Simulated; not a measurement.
# Ta23HO60: results and run times by method

The system is a supercell of composition Ta23HO60 with a charge of −4 per cell. A run at the HSE06 level (84 atoms, 1×1×1 k mesh) needed 2.9 min, on 8 threads of an Intel Xeon 6975P-C (Granite Rapids), building on an earlier run.

Cell: 84 atoms, edges of 13.272, 13.272 and 10.709 Å, angles of 90°, 90° and 50.9°, 17.42 Å³ per atom. Single points with forces, computed with an electronic-structure code. Settings: a 1×1×1 k mesh; no spin polarisation. Hardware for each run: 8 threads of an Intel Xeon 6975P-C (Granite Rapids).
- PBEsol (plane waves to 420 eV with PAW (an earlier set); started from an earlier run): 4.9 s; gap 2.81 eV, largest force 0.022 eV/Å
- r²SCAN (plane waves to 500 eV with PAW (an earlier set)): 16 s; gap 3.30 eV, largest force 0.689 eV/Å
- HSE06 (plane waves to 420 eV with PAW (an earlier set); started from an earlier run; also populations and analysis of states): 2.9 min; gap 4.36 eV, largest force 0.786 eV/Å

No ratio to PBEsol is drawn for r²SCAN or HSE06, since the runs differ in settings. From PBEsol to HSE06 the gap goes from 2.81 to 4.36 eV.

The HSE06 run was launched with `dft run input.yaml --threads 8 --pin off --max-ram 19783MiB --backend cpu --events-out ev --progress --plain --runs-dir out`.

Times are wall-clock times, each measured once on a host shared with other jobs, which makes it rough. The times of the program are those of a development build of December 2026. Gaps lie between the cell's highest filled and lowest empty level on the k mesh. Results belong to these settings; their convergence is not shown here.
